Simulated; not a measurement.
# CH3BrZn: results and run times by method

CH3BrZn (SMILES [CH3][Zn][Br]) has 6 atoms, and is taken here as neutral and with spin multiplicity 1. A run at the CCSD(T)/def2-TZVPP level (185 basis functions) needed 46 s, on 4 threads of an Arm Neoverse V1. Every run below took under a minute.

Neighbour distances: Zn–Br 2.25 Å, Zn–C 1.93 Å, C–H 1.09 Å. Single points, run with an electronic-structure code. Hardware for each run: 4 threads of an Arm Neoverse V1.

| Method | Basis | Energy (hartree) | Correlation energy (hartree) | HOMO–LUMO gap (eV) | Dipole (D) | Wall time | Notes |
| --- | --- | --- | --- | --- | --- | --- | --- |
| BLYP-D4 | def2-TZVPP (185 functions) | −4393.63286 | – | 5.35 | – | 1.4 s |  |
| revPBE-D4 | def2-TZVPP (185 functions) | −4393.19576 | – | 5.54 | – | 1.3 s |  |
| B97M-V | def2-TZVPP (185 functions) | −4392.72070 | – | 5.97 | – | 6.5 s |  |
| r²SCAN-D4 | def2-TZVPP (185 functions) | −4393.48701 | – | 6.19 | 2.40 | 3.3 s | also forces |
| BHLYP-D4 | def2-TZVPP (185 functions) | −4393.46885 | – | 9.33 | – | 2.2 s |  |
| HSE06-D4 | def2-TZVPP (185 functions) | −4392.94624 | – | 6.83 | – | 2.3 s |  |
| PBE0-D4 | def2-TZVPP (185 functions) | −4392.94614 | – | 7.59 | – | 1.9 s |  |
| PBE-QIDH | def2-TZVPP (185 functions) | −4392.38335 | – | – | – | 3.4 s | 19 frozen orbitals |
| MP2 | def2-QZVPP (336 functions) | −4391.33323 | −1.32748 | – | – | 10 s | 19 frozen orbitals |
| RPA@PBE | def2-TZVPP (185 functions) | −4391.19847 | −1.34725 | – | – | 2.7 s | 19 frozen orbitals |
| CCSD(T) | def2-TZVPP (185 functions) | −4390.87575 | −0.96310 | – | – | 46 s | 19 frozen orbitals |

On like hardware and at like settings, PBE-QIDH/def2-TZVPP took about 2.5 times as long as BLYP-D4/def2-TZVPP, RPA@PBE/def2-TZVPP about 2.0 times and CCSD(T)/def2-TZVPP about 34 times. No ratio to BLYP-D4/def2-TZVPP is drawn for r²SCAN-D4/def2-TZVPP or MP2/def2-QZVPP, since the runs differ in settings.

The CCSD(T)/def2-TZVPP run was launched with `dft run in.yaml --threads 4 --pin off --events-out ev --progress --plain --max-ram 10444MiB`.

Each time is the wall time of a single run on a shared host, where other jobs can slow it. The program was a development build of December 2026, and later builds may differ in speed. Unless noted, its times include a search for a lower state from other starts. The results hold for the settings shown, and need not be converged.
